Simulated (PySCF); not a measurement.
How long does PBE0 take for C4H11GeN2?

C4H11GeN2 has 18 atoms, and is taken here with a charge of −1 and with spin multiplicity 1. An NMR calculation at the PBE0/pcSseg-1 level (198 basis functions) took 35 s in PySCF, on 1 thread of an Intel Xeon at 2.6 GHz. Every run below took under a minute.

Neighbour distances include: Ge–N 1.92 to 1.93 Å, C–N 1.44 Å, C–C 1.53 to 1.54 Å, N–H 1.01 to 1.02 Å. No bond of normal length joins C4H10GeN2 and H, which come within 2.18 Å. NMR calculations, run with PySCF 2.14.0 (with in-house routines). Settings: density fitting. Each one ran with 1 thread of an Intel Xeon at 2.6 GHz.

Method  Basis                     Mean C shielding (ppm)  Mean H shielding (ppm)  HOMO–LUMO gap (eV)  Wall time  Notes
HSE06   STO-3G (59 functions)     193.9                   32.06                   6.34                12 s       continuum solvent, cyclohexane
PBE0    pcSseg-1 (198 functions)  144.0                   29.66                   5.34                35 s       also field gradients

No ratio is drawn from the two times, since the runs differ in settings.

Times are wall-clock times, each measured once on a shared host, where other jobs can slow it. Results belong to these settings; their convergence is not shown here.
